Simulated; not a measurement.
# What PBE and CCSDT(Q) cost for AlSiH4

AlSiH4 has 6 atoms, and is taken here as neutral and with spin multiplicity 4, which need not be its ground state. A run at the CCSDT(Q)/cc-pVDZ level (56 basis functions) finished in 30 s, on 1 thread of an Intel Xeon Platinum 8581C (Emerald Rapids). Every run below took under a minute.

Neighbour distances: Al–Si 2.48 Å, Si–H 1.49 Å, Al–H 1.60 Å. Single points, computed with an electronic-structure code. Settings: cc-pVDZ (56 functions); unrestricted. Each one ran with 1 thread of an Intel Xeon Platinum 8581C (Emerald Rapids).

| Method | Energy (hartree) | Correlation energy (hartree) | Dipole (D) | Wall time | Notes |
| --- | --- | --- | --- | --- | --- |
| PBE | −533.83517 | – | – | 0.99 s |  |
| revPBE | −534.02445 | – | – | 1.1 s |  |
| r²SCAN | −534.07737 | – | 1.74 | 2.4 s | also forces |
| HF | −533.01146 | – | – | 0.48 s |  |
| B3LYP | −534.16998 | – | – | 1.4 s |  |
| CAM-B3LYP | −534.12080 | – | – | 1.8 s |  |
| PBE0 | −533.89091 | – | 1.78 | 1.9 s | also forces |
| B2PLYP | −533.86562 | – | – | 1.4 s | 10 frozen orbitals |
| RPA@PBE | −533.32479 | −0.34141 | – | 1.3 s | 10 frozen orbitals |
| CCSD(T) | −533.20094 | −0.18947 | – | 5.5 s | 10 frozen orbitals; also forces |
| CCSDT(Q) | −533.20276 | −0.19130 | – | 30 s | 10 frozen orbitals |

No ratio to PBE is drawn for the higher levels, because of different settings or searches for a lower state. CCSDT(Q) lies 1.82 millihartree below CCSD(T).

The CCSDT(Q) run was launched with `dft run in.yaml --threads 1 --pin off --events-out ev --progress --plain --max-ram 2393MiB`.

Each time is the wall time of a single run on a host shared with other jobs, which makes it rough. The program was a development build of December 2026, and later builds may differ in speed. Unless noted, its times include a search for a lower state from other starts. The results hold for the settings shown, and need not be converged.
